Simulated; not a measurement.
# The cost of calculations on MgCl

MgCl has 2 atoms, and is taken here with a charge of −1 and with spin multiplicity 5, which need not be its ground state. A run at the CCSDT(Q)/aug-cc-pVDZ level (54 basis functions) took 74 s, on 1 thread of an Arm Neoverse V1. Every run below took under five minutes.

Neighbour distances: Mg–Cl 2.30 Å. Single points, computed with an electronic-structure code. Hardware for each run: 1 thread of an Arm Neoverse V1.

| Method | Basis | Energy (hartree) | Correlation energy (hartree) | Wall time | Notes |
| --- | --- | --- | --- | --- | --- |
| BLYP | aug-cc-pVDZ (54 functions) | −660.10179 | – | 16 s | unrestricted |
| PBE | aug-cc-pVDZ (54 functions) | −659.79621 | – | 15 s | unrestricted |
| r²SCAN | aug-cc-pVDZ (54 functions) | −660.05529 | – | 47 s | unrestricted; also forces |
| HF | aug-cc-pVDZ (54 functions) | −658.98573 | – | 4.4 s | unrestricted |
| B3LYP | aug-cc-pVDZ (54 functions) | −660.13971 | – | 19 s | unrestricted |
| PBE0 | aug-cc-pVDZ (54 functions) | −659.85576 | – | 19 s | unrestricted; also forces |
| r²SCAN0 | aug-cc-pVDZ (54 functions) | −660.04943 | – | 47 s | unrestricted |
| B2PLYP | aug-cc-pVDZ (54 functions) | −659.84579 | – | 25 s | 10 frozen orbitals; unrestricted |
| RPA@PBE | aug-cc-pVDZ (54 functions) | −659.24563 | −0.27315 | 20 s | 10 frozen orbitals; unrestricted |
| FIC-NEVPT4(SD)(4,6) | def2-mTZVP (36 functions) | −658.85672 | – | 6.0 s | frozen core; restricted open-shell |
| CCSD(T) | aug-cc-pVDZ (54 functions) | −659.14607 | −0.16035 | 30 s | 10 frozen orbitals; unrestricted; also forces |
| CCSDT(Q) | aug-cc-pVDZ (54 functions) | −659.14703 | −0.16130 | 74 s | 10 frozen orbitals; unrestricted |

No ratio to PBE/aug-cc-pVDZ is drawn for the higher levels, because of different settings or searches for a lower state. The highest filled level lies above zero in at least one run, where the extra charge is then held only by the finite basis. CCSDT(Q)/aug-cc-pVDZ lies 0.96 millihartree below CCSD(T)/aug-cc-pVDZ.

The CCSDT(Q)/aug-cc-pVDZ run was launched with `dft run in.yaml --threads 1 --pin off --events-out ev --progress --plain --max-ram 2393MiB`.

Each time is the wall time of a single run on a shared host, where other jobs can slow it. The program was a development build of December 2026, and later builds may differ in speed. Unless noted, its times include a search for a lower state from other starts. Results belong to these settings; their convergence is not shown here.
